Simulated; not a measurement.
# Timings for C2H3FSZn: LDA, CCSD(T) and more

C2H3FSZn (SMILES FC[C](=S)[ZnH]) has 8 atoms, and is taken here as neutral and with spin multiplicity 1. A run at the CCSD(T)/def2-TZVPP level (241 basis functions) took 1.9 min, on 4 threads of an Intel Xeon Platinum 8259CL (Cascade Lake). Every run below took under five minutes.

Neighbour distances include: Zn–C 1.96 Å, C–S 1.62 Å, C–F 1.39 Å, C–C 1.48 Å. Single points, run with an electronic-structure code. Hardware for each run: 4 threads of an Intel Xeon Platinum 8259CL (Cascade Lake).

| Method | Basis | Energy (hartree) | Correlation energy (hartree) | HOMO–LUMO gap (eV) | Dipole (D) | Wall time | Notes |
| --- | --- | --- | --- | --- | --- | --- | --- |
| LDA | def2-TZVPP (241 functions) | −2349.87189 | – | 1.53 | – | 1.5 s |  |
| BLYP-D4 | def2-TZVPP (241 functions) | −2355.54889 | – | 1.60 | – | 2.3 s |  |
| B97M-V | def2-TZVPP (241 functions) | −2354.99604 | – | 1.98 | – | 8.0 s |  |
| r²SCAN-D4 | def2-TZVPP (241 functions) | −2355.35894 | – | 1.85 | 0.79 | 4.6 s | also forces |
| HSE06-D4 | def2-TZVPP (241 functions) | −2354.89463 | – | 2.82 | – | 3.9 s |  |
| PBE0-D4 | def2-TZVPP (241 functions) | −2354.91226 | – | 3.60 | – | 3.5 s |  |
| r²SCAN0-D4 | def2-TZVPP (241 functions) | −2355.29007 | – | 3.76 | – | 5.5 s |  |
| PBE-QIDH | def2-TZVPP (241 functions) | −2354.54706 | – | – | – | 8.0 s | 17 frozen orbitals |
| MP2 | def2-QZVPP (431 functions) | −2353.69322 | −1.34769 | – | – | 23 s | 17 frozen orbitals |
| RPA@PBE | def2-TZVPP (241 functions) | −2354.02657 | −1.83029 | – | – | 5.0 s | 17 frozen orbitals |
| CCSD(T) | def2-TZVPP (241 functions) | −2353.56865 | −1.28325 | – | – | 1.9 min | 17 frozen orbitals |

On like hardware and at like settings, PBE-QIDH/def2-TZVPP took about 5.3 times as long as LDA/def2-TZVPP, RPA@PBE/def2-TZVPP about 3.3 times and CCSD(T)/def2-TZVPP about 76 times. No ratio to LDA/def2-TZVPP is drawn for r²SCAN-D4/def2-TZVPP or MP2/def2-QZVPP, since the runs differ in settings.

The CCSD(T)/def2-TZVPP run was launched with `dft run in.yaml --threads 4 --pin off --events-out ev --progress --plain --max-ram 10444MiB`.

Times are wall-clock times, each measured once on a host shared with other jobs, which makes it rough. The program was a development build of December 2026, and later builds may differ in speed. Unless noted, its times include a search for a lower state from other starts. The results hold for the settings shown, and need not be converged.
